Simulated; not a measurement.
# Timings for C2HFLi: HF and r²SCAN

C2HFLi has 5 atoms, and is taken here with a charge of +1 and with spin multiplicity 1. A run at the r²SCAN-D4/def2-SVP level (56 basis functions) needed 1.6 s, on 1 thread of an Intel Xeon Platinum 8488C (Sapphire Rapids).

Neighbour distances: C–F 1.38 Å, C–C 1.26 Å, Li–F 1.74 Å, C–H 1.14 Å. Single points, computed with an electronic-structure code. Each one ran with 1 thread of an Intel Xeon Platinum 8488C (Sapphire Rapids).

| Method | Basis | Energy (hartree) | Wall time | Notes |
| --- | --- | --- | --- | --- |
| r²SCAN-D4 | def2-SVP (56 functions) | −183.52516 | 1.6 s | no search from other starts |
| HF | STO-3G (21 functions) | −180.42292 | 0.18 s |  |

No ratio is drawn from the two times, since the runs differ in settings.

The r²SCAN-D4/def2-SVP run was launched with `dft run input.yaml --threads 1 --pin off --max-ram 2610MiB --events-out events.jsonl --progress --plain --runs-dir runs`.

Each time is the wall time of a single run on a shared host, where other jobs can slow it. The program was a development build of December 2026, and later builds may differ in speed. Unless noted, its times include a search for a lower state from other starts. The results hold for the settings shown, and need not be converged.
